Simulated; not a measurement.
# Timings for ZnNH3S: PBE, CCSD(T) and more

ZnNH3S has 6 atoms, and is taken here as neutral and with spin multiplicity 1. A run at the CCSD(T)/def2-TZVPP level (179 basis functions) needed 67 s, on 2 threads of an Arm Neoverse V1. Every run below took under five minutes.

Neighbour distances: Zn–S 2.40 Å, Zn–N 1.75 Å, S–H 1.35 Å, N–H 1.03 Å. Single points, computed with an electronic-structure code. Settings: def2-TZVPP (179 functions). Each one ran with 2 threads of an Arm Neoverse V1.

| Method | Energy (hartree) | Correlation energy (hartree) | HOMO–LUMO gap (eV) | Wall time | Notes |
| --- | --- | --- | --- | --- | --- |
| PBE-D4 | −2233.59314 | – | – | 2.4 s |  |
| r²SCAN-D4 | −2234.01604 | – | – | 5.5 s |  |
| B3LYP-D4 | −2234.16243 | – | – | 3.2 s |  |
| PBE0-D4 | −2233.62874 | – | 3.29 | 3.6 s |  |
| ωB97M-V | −2233.93009 | – | – | 12 s |  |
| CCSD(T) | −2232.38117 | −0.95113 | – | 67 s | 15 frozen orbitals |

At the same numerical settings on the same kind of machine, r²SCAN-D4 took about 2.3 times as long as PBE-D4, ωB97M-V about 5.0 times and CCSD(T) about 28 times.

The CCSD(T) run was launched with `dft run in.yaml --threads 2 --pin off --events-out ev --progress --plain --max-ram 4352MiB`.

Times are wall-clock times, each measured once on a shared host, where other jobs can slow it. The program was a development build of December 2026, and later builds may differ in speed. Unless noted, its times include a search for a lower state from other starts. Results belong to these settings; their convergence is not shown here.
